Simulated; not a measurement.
# What PBE and r²SCAN cost for NaPd3

The system is a crystal of composition NaPd3. A relaxation of cell and atoms at the r²SCAN level (4 atoms, 16×16×16 k mesh) needed 3.4 min, on 1 thread of a virtual AMD Turin (Zen 5). Every run below took under ten minutes.

Starting cell: 4 atoms, space group I4/mmm, edges of 4.891 Å, angles of 132.2°, 132.2° and 69.8°, 15.72 Å³ per atom. Relaxations of cell and atoms, run with an electronic-structure code. Settings: a 16×16×16 k mesh; no spin polarisation.
- PBE (plane waves to 420 eV with PAW; also fields on a grid): 5.4 min on 1 thread of an Arm Neoverse V1; relaxed volume 16.27 Å³/atom, no gap
- r²SCAN (plane waves to 500 eV with PAW): 3.4 min on 1 thread of a virtual AMD Turin (Zen 5); relaxed volume 15.70 Å³/atom, no gap

No ratio is drawn from the two times, since the runs differ in hardware and settings.

The r²SCAN run was launched with `dft run input.yaml --threads 1 --pin off --max-ram 3072MiB --backend cpu --events-out ev --progress --plain --runs-dir out`.

Each time is the wall time of a single run on a shared host, where other jobs can slow it. The times of the program are those of a development build of December 2026. Results belong to these settings; their convergence is not shown here.
